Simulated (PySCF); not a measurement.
The cost of calculations on C4O6U

C4O6U has 11 atoms, and is taken here with a charge of +2 and with spin multiplicity 1. A run at the B3LYP level (227 basis functions) needed 39 s in PySCF, on 4 threads of an AMD EPYC 7R43 (Zen 3), building on an earlier run.

Neighbour distances: U–O 1.73 Å, U–C 2.70 Å, C–O 1.12 Å. Single points with forces, run with PySCF 2.14.0. Settings: U Stuttgart RSC 1997 with ECP60, O def2-SVP, C def2-SVP (227 functions); density fitting; started from an earlier run. Each run used 4 threads of an AMD EPYC 7R43 (Zen 3).

Method  Energy (hartree)  HOMO–LUMO gap (eV)  Wall time
revPBE  −1079.60777       2.73                48 s
B3LYP   −1079.73104       5.56                39 s
TPSSh   −1079.51773       4.26                65 s
ωB97X   −1079.47066       11.47               57 s

No ratio to revPBE is drawn for B3LYP, TPSSh or ωB97X, because of a start from an earlier run.

The B3LYP run was launched with:
    OMP_NUM_THREADS=4 python run.py

Each time is the wall time of a single run on a shared host, where other jobs can slow it. Results belong to these settings; their convergence is not shown here.
